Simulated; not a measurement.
# What r²SCAN and HSE06 cost for MnGa31As32

The system is a supercell of composition MnGa31As32 with a charge of −2 per cell. A run at the HSE06 level (64 atoms, 1×1×1 shifted k mesh) needed 1.7 min, on one NVIDIA GB300 GPU and 32 threads of an Arm Neoverse V2. Every run below took under five minutes.

Cell: 64 atoms, edges of 11.320 Å, angles of 90°, 22.67 Å³ per atom. Single points with forces, populations and analysis of states, computed with an electronic-structure code. Settings: a 1×1×1 shifted k mesh; spin-polarised; symmetry off. Each one ran with one NVIDIA GB300 GPU and 32 threads of an Arm Neoverse V2.
- r²SCAN (plane waves to 500 eV with PAW): 16 s; gap 0.11 eV, largest force 0.420 eV/Å, net moment 4.01 μB
- HSE06 (plane waves to 420 eV with PAW): 1.7 min; largest force 0.646 eV/Å

No ratio is drawn from the two times, since the runs differ in settings. At one k point in this cell, the results of HSE06 may be off.

The HSE06 run was launched with `dft run in.yaml --threads 32 --pin off --max-ram 171000MiB --runs-dir r --events-out ev --progress --plain --backend cuda --devices 0,`.

Each time is the wall time of a single run on a host shared with other jobs, which makes it rough. Other jobs may have used the GPU too. The times of the program are those of a development build of December 2026. With spin, its times can include a search for a lower state. Gaps lie between the cell's highest filled and lowest empty level on the k mesh. The results hold for the settings shown, and need not be converged.
